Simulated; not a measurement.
# The cost of calculations on C5H4BF3N

C5H4BF3N has 14 atoms, and is taken here as neutral and with spin multiplicity 2. A run at the B2PLYP/def2-TZVPPD level needed 3.7 min, on 8 threads of an Intel Xeon at 2.5 GHz (Skylake/Cascade Lake).

Neighbour distances include: B–F 1.41 Å, C–N 1.33 Å, C–C 1.39 Å, B–C 1.63 Å. Single points, computed with an electronic-structure code. Settings: def2-TZVPPD; unrestricted. Each run used 8 threads of an Intel Xeon at 2.5 GHz (Skylake/Cascade Lake).

| Method | Energy (hartree) | Wall time | Notes |
| --- | --- | --- | --- |
| PBE-D4 | −571.77423 | 89 s |  |
| r²SCAN-D4 | −572.11321 | 1.8 min |  |
| B3LYP-D4 | −572.40194 | 3.8 min |  |
| PBE0-D4 | −571.76753 | 3.8 min |  |
| ωB97M-V | −572.19384 | 13 min |  |
| B2PLYP | −571.97314 | 3.7 min | 10 frozen orbitals |

No ratio to PBE-D4 is drawn for the higher levels, because of searches for a lower state.

The B2PLYP run was launched with `dft run input.yaml --threads 8 --pin off --max-ram 22528MiB --backend cpu --events-out ev --progress --plain --runs-dir out`.

Each time is the wall time of a single run on a host shared with other jobs, which makes it rough. The program was a development build of December 2026, and later builds may differ in speed. Unless noted, its times include a search for a lower state from other starts. Results belong to these settings; their convergence is not shown here.
